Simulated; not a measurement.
# Timings for CH4BrFGe: B3LYP5 and PBE0

CH4BrFGe has 8 atoms, and is taken here with a charge of +1 and with spin multiplicity 2. A run at the PBE0/def2-TZVPD level (224 basis functions) finished in 2.4 min, on 2 threads of an AMD EPYC (Zen 3). Every run below took under five minutes.

Neighbour distances include: Ge–Br 2.30 Å, Ge–F 1.74 Å, Ge–C 1.93 Å, Ge–H 1.53 Å. Single point, computed with an electronic-structure code. Settings: def2-TZVPD (224 functions); unrestricted. PBE0 took 2.4 min on 2 threads of an AMD EPYC (Zen 3). Result: energy −4790.57623 hartree.

Another geometry was used too. Neighbour distances include: Ge–Br 2.32 Å, Ge–F 1.70 Å, Ge–C 2.06 Å, Ge–H 1.63 Å. The geometry need not be a minimum. Single point, computed with an electronic-structure code. Settings: def2-TZVPD (224 functions); unrestricted. B3LYP5 took 16 s on 4 threads of an Arm Neoverse V2. Result: energy −4790.85367 hartree.

The PBE0 run was launched with `dft run input.yaml --threads 2 --pin off --max-ram 4350MiB --events-out events.jsonl --progress --plain --runs-dir runs`.

Times are wall-clock times, each measured once on a host shared with other jobs, which makes it rough. The program was a development build of December 2026, and later builds may differ in speed. Unless noted, its times include a search for a lower state from other starts. Results belong to these settings; their convergence is not shown here.
